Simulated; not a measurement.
# Timings for C60H42: PBE and PBE0

C60H42 (SMILES c1ccc(-c2ccc(-c3ccc(-c4ccc(-c5ccc(-c6ccc(-c7ccc(-c8ccc(-c9ccc(-c%10ccccc%10)cc9)cc8)cc7)cc6)cc5)cc4)cc3)cc2)cc1) has 102 atoms, and is taken here as neutral and with spin multiplicity 3, which need not be its ground state. A run at the PBE0-D4/def2-TZVP level (2112 basis functions) finished in 77 s, on one NVIDIA H100 GPU and 11 threads of an AMD EPYC 7R13 (Zen 3).

Neighbour distances: C–C 1.39 to 1.48 Å, C–H 1.09 Å. Single points, computed with an electronic-structure code. Settings: def2-TZVP (2112 functions); unrestricted; no search from other starts; density fitting. Each one ran with one NVIDIA H100 GPU and 11 threads of an AMD EPYC 7R13 (Zen 3).
- PBE-D4 (started from an earlier run): 30 s; energy −2309.63414 hartree
- PBE0-D4: 77 s; energy −2309.80697 hartree

No cost ratio is given, since the runs differ in settings.

The PBE0-D4 run was launched with `dft run in.yaml --threads 11 --pin off --events-out ev --progress --plain --max-ram 166912MiB --backend cuda --devices 0, --max-vram 75GiB`.

Each time is the wall time of a single run on a host shared with other jobs, which makes it rough. The program was a development build of December 2026, and later builds may differ in speed. The results hold for the settings shown, and need not be converged.
